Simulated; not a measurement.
The cost of calculations on CH9BOSi

CH9BOSi has 13 atoms, and is taken here as neutral and with spin multiplicity 1. A run at the CCSD(T)/def2-TZVPP level (261 basis functions) took 2.4 min, on 4 threads of an Arm Neoverse V1. Every run below took under five minutes.

Neighbour distances include: B–Si 2.18 Å, C–O 1.42 Å, B–O 1.56 Å, Si–H 1.49 Å. The geometry comes from a search for a transition state. Single points, run with an electronic-structure code. Each run used 4 threads of an Arm Neoverse V1.

Method     Basis                       Energy (hartree)  Correlation energy (hartree)  HOMO–LUMO gap (eV)  Wall time  Notes
BLYP-D4    def2-TZVPP (261 functions)  −433.02465        –                             –                   2.2 s
PBE-D4     def2-TZVPP (261 functions)  −432.74332        –                             –                   2.0 s
B97M-V     def2-TZVPP (261 functions)  −432.98707        –                             –                   10 s
r²SCAN-D4  def2-TZVPP (261 functions)  −432.96734        –                             –                   3.8 s
HF         STO-3G (33 functions)       −426.34850        –                             –                   0.10 s
B3LYP-D4   def2-TZVPP (261 functions)  −433.12380        –                             –                   2.7 s
PBE0-D4    def2-TZVPP (261 functions)  −432.78632        –                             6.70                3.3 s
ωB97M-V    def2-TZVPP (261 functions)  −432.96559        –                             –                   9.0 s
B2PLYP     def2-TZVPP (261 functions)  −432.82661        –                             –                   6.5 s      8 frozen orbitals
MP2        def2-QZVPP (511 functions)  −432.31740        −0.75199                      –                   25 s       8 frozen orbitals
RPA@PBE    def2-TZVPP (261 functions)  −432.72191        −1.22617                      –                   6.0 s      8 frozen orbitals
CCSD(T)    def2-TZVPP (261 functions)  −432.33324        −0.78388                      –                   2.4 min    8 frozen orbitals

At the same numerical settings on the same kind of machine, B2PLYP/def2-TZVPP took about 3.2 times as long as PBE-D4/def2-TZVPP, RPA@PBE/def2-TZVPP about 2.9 times and CCSD(T)/def2-TZVPP about 71 times. No ratio to PBE-D4/def2-TZVPP is drawn for MP2/def2-QZVPP, since the runs differ in settings.

The CCSD(T)/def2-TZVPP run was launched with:
    dft run in.yaml --threads 4 --pin off --events-out ev --progress --plain --max-ram 9574MiB

Each time is the wall time of a single run on a host shared with other jobs, which makes it rough. The program was a development build of December 2026, and later builds may differ in speed. Unless noted, its times include a search for a lower state from other starts. Results belong to these settings; their convergence is not shown here.
